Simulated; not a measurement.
# Timings for NH2Te: PBE, CCSD(T) and more

NH2Te has 4 atoms, and is taken here as neutral and with spin multiplicity 2. A run at the CCSD(T)/def2-TZVPP level (109 basis functions) finished in 34 s, on 2 threads of an Intel Xeon Platinum 8259CL (Cascade Lake).

Neighbour distances: N–Te 1.91 Å, Te–H 1.70 Å. Single points, run with an electronic-structure code. Settings: def2-TZVPP (109 functions); unrestricted; core potential. Each run used 2 threads of an Intel Xeon Platinum 8259CL (Cascade Lake).

| Method | Energy (hartree) | Correlation energy (hartree) | Wall time | Notes |
| --- | --- | --- | --- | --- |
| PBE-D4 | −323.77012 | – | 6.0 s |  |
| r²SCAN-D4 | −323.91268 | – | 11 s |  |
| B3LYP-D4 | −323.93029 | – | 3.6 s |  |
| PBE0-D4 | −323.77996 | – | 4.8 s |  |
| ωB97M-V | −323.77250 | – | 23 s |  |
| CCSD(T) | −323.14529 | −0.66991 | 34 s | 5 frozen orbitals |

No ratio to PBE-D4 is drawn for the higher levels, because of different settings or searches for a lower state.

The CCSD(T) run was launched with `dft run in.yaml --threads 2 --pin off --events-out ev --progress --plain --max-ram 4352MiB`.

Times are wall-clock times, each measured once on a host shared with other jobs, which makes it rough. The times of the program are those of a development build of December 2026. Unless noted, its times include a search for a lower state from other starts. The results hold for the settings shown, and need not be converged.
